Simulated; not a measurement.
What PBE and HSE06 cost for Si52

The system is a supercell of composition Si52 with a charge of +2 per cell. A run at the HSE06 level (52 atoms, 1×1×1 shifted k mesh) needed 50 s, on 8 threads of an Intel Xeon Platinum 8259CL (Cascade Lake), building on an earlier run.

Cell: 52 atoms, edges of 11.603 Å, angles of 60°, 21.24 Å³ per atom. Single points with forces, computed with an electronic-structure code. Settings: no spin polarisation. Each run used 8 threads of an Intel Xeon Platinum 8259CL (Cascade Lake).

Method  Basis                         k mesh         Gap (eV)  Largest force (eV/Å)  Wall time  Notes
PBE     PAW (an earlier set), 420 eV  2×2×2 shifted  0.09      0.026                 9.6 s      started from an earlier run; also populations and analysis of states
r²SCAN  PAW (an earlier set), 500 eV  2×2×2 shifted  0.15      0.091                 26 s
HSE06   PAW (an earlier set), 420 eV  1×1×1 shifted  –         0.281                 50 s       started from an earlier run; also populations and analysis of states

No ratio to PBE is drawn for r²SCAN or HSE06, since the runs differ in settings. At one k point in this cell, the results of HSE06 may be off.

The HSE06 run was launched with:
    dft run input.yaml --threads 8 --pin off --max-ram 18841MiB --backend cpu --events-out ev --progress --plain --runs-dir out

Each time is the wall time of a single run on a shared host, where other jobs can slow it. The program was a development build of December 2026, and later builds may differ in speed. Gaps lie between the cell's highest filled and lowest empty level on the k mesh. The results hold for the settings shown, and need not be converged.
